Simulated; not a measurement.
# C4H8Se: results and run times by method

C4H8Se (SMILES CC#CC.[SeH2]) has 13 atoms, and is taken here as neutral and with spin multiplicity 1. A run at the r²SCAN-D4/def2-SVP level (128 basis functions) finished in 1.7 s, on 2 threads of an Intel Xeon at 2.7 GHz. Every run below took under ten seconds.

Neighbour distances: C–C 1.20 to 1.45 Å, Se–H 1.44 Å, C–H 1.09 Å. No bond of normal length joins C4H6 and H2Se, which come within 2.34 Å. Single points, computed with an electronic-structure code. Hardware for each run: 2 threads of an Intel Xeon at 2.7 GHz.
- r²SCAN-D4 (def2-SVP, 128 functions; no search from other starts): 1.7 s; energy −2558.20700 hartree
- HF (STO-3G, 46 functions): 0.45 s; energy −2527.72644 hartree

No cost ratio is given, since the runs differ in settings.

The r²SCAN-D4/def2-SVP run was launched with `dft run input.yaml --threads 2 --pin off --max-ram 4350MiB --events-out events.jsonl --progress --plain --runs-dir runs`.

Each time is the wall time of a single run on a shared host, where other jobs can slow it. The program was a development build of December 2026, and later builds may differ in speed. Unless noted, its times include a search for a lower state from other starts. The results hold for the settings shown, and need not be converged.
